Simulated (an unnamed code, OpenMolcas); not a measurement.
# What B3LYP cost for CuN3H9F3

CuN3H9F3 has 16 atoms, and is taken here with a charge of −1 and with spin multiplicity 2. A geometry optimisation at the B3LYP-D4/def2-SVPD level (235 basis functions) took 7.8 min in the unnamed code, on 4 threads of an Arm Neoverse V2.

Neighbour distances at the start: Cu–F 1.95 to 1.96 Å, Cu–N 2.28 to 2.47 Å, N–H 1.00 to 1.01 Å. Geometry optimisation, computed with the unnamed code. Settings: def2-SVPD (235 functions); unrestricted; no search from other starts. B3LYP-D4 took 7.8 min on 4 threads of an Arm Neoverse V2. Result: energy −2109.43642 hartree.

The geometry is the same as at the start above. Single point, run with OpenMolcas 26.06. Settings: ANO-R0 (54 functions); restricted open-shell; sfX2C; HF. Result: energy −2118.96317 hartree.

The B3LYP-D4/def2-SVPD run was launched with `dft run in.yaml --threads 4 --pin off --events-out ev --progress --plain --max-ram 4787MiB`.

Times are wall-clock times, each measured once on a shared host, where other jobs can slow it. The times of the unnamed code are those of a development build of December 2026. Results belong to these settings; their convergence is not shown here.
